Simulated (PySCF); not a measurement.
# Timings for PmPH3: TPSS and B3LYP

PmPH3 has 5 atoms, and is taken here with a charge of +3 and with spin multiplicity 1. A run at the B3LYP level (66 basis functions) finished in 1.6 s in PySCF, on 2 threads of an Arm Neoverse V2, building on an earlier run. Every run below took under ten seconds.

Neighbour distances: Pm–P 2.98 Å, P–H 1.43 Å. Single points with forces, computed with PySCF 2.14.0. Settings: Pm lcecp-1-SVP with ECP50, P def2-SVP, H def2-SVP (66 functions); density fitting; 4 f electrons in the core, outside the multiplicity; started from an earlier run. Each one ran with 2 threads of an Arm Neoverse V2.
- TPSS: 2.6 s; energy −375.88222 hartree, HOMO–LUMO gap 2.80 eV
- B3LYP: 1.6 s; energy −375.87046 hartree, HOMO–LUMO gap 3.92 eV

No cost ratio is given, because of a start from an earlier run.

The B3LYP run was launched with `OMP_NUM_THREADS=2 python run.py`.

Each time is the wall time of a single run on a shared host, where other jobs can slow it. The results hold for the settings shown, and need not be converged.
